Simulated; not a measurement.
# The cost of calculations on C5Ge2

C5Ge2 has 7 atoms, and is taken here with a charge of −1 and with spin multiplicity 2. A run at the PBE0-D4/def2-TZVPD level (293 basis functions) needed 37 s, on 4 threads of an Arm Neoverse V1.

Neighbour distances: Ge–Ge 2.82 Å, Ge–C 1.82 Å, C–C 1.29 to 1.32 Å. Single points, computed with an electronic-structure code. Settings: def2-TZVPD (293 functions); unrestricted; no search from other starts. Each one ran with 4 threads of an Arm Neoverse V1.

| Method | Energy (hartree) | Wall time | Notes |
| --- | --- | --- | --- |
| PBE-D4 | −4343.61707 | 12 s | started from an earlier run |
| PBE0-D4 | −4343.69773 | 37 s |  |

No cost ratio is given, since the runs differ in settings. The highest filled level lies above zero in at least one run, where the extra charge is then held only by the finite basis.

The PBE0-D4 run was launched with `dft run in.yaml --threads 4 --pin off --events-out ev --progress --plain --max-ram 4787MiB`.

Each time is the wall time of a single run on a host shared with other jobs, which makes it rough. The times of the program are those of a development build of December 2026. The results hold for the settings shown, and need not be converged.
